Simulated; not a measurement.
# The cost of calculations on C8H20O4W

C8H20O4W (SMILES CC[O][W]([O]CC)([O]CC)[O]CC) has 33 atoms, and is taken here as neutral and with spin multiplicity 3, which need not be its ground state. A run at the B2PLYP/def2-TZVP level (532 basis functions) needed 1.8 min, on 8 threads of an Arm Neoverse V2. Every run below took under five minutes.

Neighbour distances: W–O 1.88 to 1.94 Å, C–O 1.42 Å, C–C 1.52 to 1.53 Å, C–H 1.11 to 1.12 Å. Single points, run with an electronic-structure code. Settings: def2-TZVP (532 functions); unrestricted; core potential.

| Method | Energy (hartree) | Wall time | Hardware | Notes |
| --- | --- | --- | --- | --- |
| PBE0-D4 | −684.51891 | 37 s | 8 threads, AMD EPYC 7R43 (Zen 3) |  |
| B2PLYP | −684.56192 | 1.8 min | 8 threads, Arm Neoverse V2 | 12 frozen orbitals |

No ratio is drawn from the two times, since the runs differ in hardware.

The B2PLYP run was launched with `dft run input.yaml --threads 8 --pin off --max-ram 27840MiB --events-out events.jsonl --progress --plain --runs-dir runs`.

Each time is the wall time of a single run on a shared host, where other jobs can slow it. The times of the program are those of a development build of December 2026. Unless noted, its times include a search for a lower state from other starts. Results belong to these settings; their convergence is not shown here.
